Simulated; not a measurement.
What LDA and CCSD(T) cost for Si2NH7O2

Si2NH7O2 (SMILES N[SiH2][SiH](O)O) has 12 atoms, and is taken here as neutral and with spin multiplicity 1. A run at the CCSD(T)/def2-TZVPP level (275 basis functions) took 3.8 min, on 4 threads of an Arm Neoverse V1.

Neighbour distances include: Si–Si 2.34 Å, Si–O 1.65 Å, Si–N 1.73 Å, Si–H 1.49 to 1.50 Å. Single points, run with an electronic-structure code. Each one ran with 4 threads of an Arm Neoverse V1.

Method     Basis                       Energy (hartree)  Correlation energy (hartree)  HOMO–LUMO gap (eV)  Dipole (D)  Wall time  Notes
LDA        def2-TZVPP (275 functions)  −784.75477        –                             4.68                –           1.4 s
revPBE-D4  def2-TZVPP (275 functions)  −788.46562        –                             4.85                –           2.3 s
B97M-V     def2-TZVPP (275 functions)  −788.43060        –                             5.30                –           9.5 s
r²SCAN-D4  def2-TZVPP (275 functions)  −788.48058        –                             5.46                1.81        5.5 s      also forces
HSE06-D4   def2-TZVPP (275 functions)  −788.14844        –                             6.18                –           3.7 s
LC-ωPBE    def2-TZVPP (275 functions)  −788.33743        –                             11.80               –           2.9 s
PBE0-D4    def2-TZVPP (275 functions)  −788.17199        –                             6.95                –           3.5 s
B2PLYP     def2-TZVPP (275 functions)  −788.25479        –                             –                   –           6.5 s      13 frozen orbitals
MP2        def2-QZVPP (521 functions)  −787.41097        −1.01725                      –                   –           26 s       13 frozen orbitals
RPA@PBE    def2-TZVPP (275 functions)  −787.83481        −1.53769                      –                   –           6.5 s      13 frozen orbitals
CCSD(T)    def2-TZVPP (275 functions)  −787.38324        −1.01831                      –                   –           3.8 min    13 frozen orbitals

At the same numerical settings on the same kind of machine, B2PLYP/def2-TZVPP took about 4.5 times as long as LDA/def2-TZVPP, RPA@PBE/def2-TZVPP about 4.5 times and CCSD(T)/def2-TZVPP about 160 times. No ratio to LDA/def2-TZVPP is drawn for r²SCAN-D4/def2-TZVPP or MP2/def2-QZVPP, since the runs differ in settings.

The CCSD(T)/def2-TZVPP run was launched with:
    dft run in.yaml --threads 4 --pin off --events-out ev --progress --plain --max-ram 10444MiB

Times are wall-clock times, each measured once on a shared host, where other jobs can slow it. The times of the program are those of a development build of December 2026. Unless noted, its times include a search for a lower state from other starts. The results hold for the settings shown, and need not be converged.
